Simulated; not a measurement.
# How long does CCSD(T) take for In2NH3?

In2NH3 (SMILES [In][NH][InH2]) has 6 atoms, and is taken here as neutral and with spin multiplicity 1. A run at the CCSD(T)/def2-TZVP level (149 basis functions) needed 3.4 min, on 1 thread of an AMD EPYC (Zen 3). Every run below took under five minutes.

Neighbour distances: In–N 2.08 to 2.15 Å, In–H 1.75 Å, N–H 1.04 Å. Single points, computed with an electronic-structure code. Settings: core potential. Hardware for each run: 1 thread of an AMD EPYC (Zen 3).

| Method | Basis | Energy (hartree) | Correlation energy (hartree) | HOMO–LUMO gap (eV) | Dipole (D) | Wall time | Notes |
| --- | --- | --- | --- | --- | --- | --- | --- |
| PBE0 | def2-TZVPD (176 functions) | −436.78610 | – | 4.82 | 1.21 | 27 s | also forces |
| CCSD(T) | def2-TZVP (149 functions) | −435.44123 | −0.80183 | – | – | 3.4 min | 9 frozen orbitals |

No cost ratio is given, since the runs differ in settings.

Another geometry was used too. Neighbour distances: In–N 2.03 to 2.14 Å, In–H 1.73 Å, N–H 1.02 Å. Single point, run with an electronic-structure code. Settings: def2-SVP (81 functions); no search from other starts; core potential. r²SCAN-D4 took 6.9 s on 1 thread of an AMD EPYC (Zen 3). Result: energy −436.87656 hartree, HOMO–LUMO gap 3.68 eV.

The CCSD(T)/def2-TZVP run was launched with `dft run input.yaml --threads 1 --pin off --max-ram 2610MiB --events-out events.jsonl --progress --plain --runs-dir runs`.

Times are wall-clock times, each measured once on a host shared with other jobs, which makes it rough. The times of the program are those of a development build of December 2026. Unless noted, its times include a search for a lower state from other starts. Results belong to these settings; their convergence is not shown here.
